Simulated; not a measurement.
# CaSiN2 at 3 levels of theory: results, times and hardware

The system is a crystal of composition CaSiN2. A run at the HSE06 level (8 atoms, 6×6×6 k mesh) took 72 s, on one NVIDIA H100 GPU and 2 threads of an AMD EPYC 7R13 (Zen 3). Every run below took under five minutes.

Cell: 8 atoms, space group R-3m, edges of 11.206 Å, angles of 15.2°, 10.58 Å³ per atom. Single points with forces, stress and bands on a path, run with an electronic-structure code. Settings: no spin polarisation.

| Method | Basis | k mesh | Gap (eV) | Pressure (GPa) | Largest force (eV/Å) | Wall time | Hardware | Notes |
| --- | --- | --- | --- | --- | --- | --- | --- | --- |
| PBE | PAW, 420 eV | 10×10×10 | none | 4.3 | 0.325 | 10 s | 2 threads, AMD EPYC 7R13 (Zen 3) |  |
| r²SCAN | PAW, 500 eV | 10×10×10 | none | 0.0 | 0.025 | 25 s | 2 threads, AMD EPYC 7R13 (Zen 3) | also fields on a grid |
| HSE06 | PAW, 420 eV | 6×6×6 | none | −1.7 | 0.197 | 72 s | 1 × NVIDIA H100 + 2 threads, AMD EPYC 7R13 (Zen 3) |  |

No ratio to PBE is drawn for r²SCAN or HSE06, since the runs differ in hardware or settings.

Starting cell: 8 atoms, space group R-3m, edges of 11.240 Å, angles of 15.3°, 10.82 Å³ per atom. Relaxation of cell and atoms, run with an electronic-structure code. Further output: fields on a grid. Settings: plane waves to 500 eV with PAW; an 8×8×8 k mesh; no spin polarisation. r²SCAN took 81 s on 2 threads of an AMD EPYC 7R13 (Zen 3). Result: relaxed volume 10.58 Å³/atom, no gap.

The r²SCAN (relaxation) run was launched with `dft run input.yaml --threads 2 --pin off --max-ram 20275MiB --backend cpu --events-out ev --progress --plain --runs-dir out`.

Times are wall-clock times, each measured once on a shared host, where other jobs can slow it. Other jobs may have used the GPU too. The program was a development build of December 2026, and later builds may differ in speed. Results belong to these settings; their convergence is not shown here.
